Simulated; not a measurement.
# How long does RPA@PBE take for Hf2N2?

Hf2N2 has 4 atoms, and is taken here as neutral and with spin multiplicity 3, which need not be its ground state. A run at the RPA@PBE/def2-TZVP level (142 basis functions) took 4.5 s, on 4 threads of an Arm Neoverse V1, building on an earlier run.

Neighbour distances: Hf–Hf 2.82 Å, Hf–N 1.93 Å. Single points, run with an electronic-structure code. Settings: def2-TZVP (142 functions); unrestricted; no search from other starts; core potential; started from an earlier run. Each run used 4 threads of an Arm Neoverse V1.

| Method | Energy (hartree) | Correlation energy (hartree) | Wall time | Notes |
| --- | --- | --- | --- | --- |
| PBE-D4 | −205.52943 | – | 2.6 s |  |
| revPBE-D4 | −205.68774 | – | 2.6 s |  |
| r²SCAN-D4 | −205.58129 | – | 6.5 s |  |
| B3LYP-D4 | −205.62182 | – | 3.2 s |  |
| PBE0-D4 | −205.43811 | – | 3.0 s |  |
| ωB97M-V | −205.38283 | – | 12 s |  |
| RPA@PBE | −205.20794 | −1.40499 | 4.5 s | 2 frozen orbitals |

No ratio to PBE-D4 is drawn for the higher levels, because of a start from an earlier run.

The RPA@PBE run was launched with `dft run in.yaml --threads 4 --pin off --events-out ev --progress --plain --max-ram 3916MiB`.

Times are wall-clock times, each measured once on a host shared with other jobs, which makes it rough. The program was a development build of December 2026, and later builds may differ in speed. The results hold for the settings shown, and need not be converged.
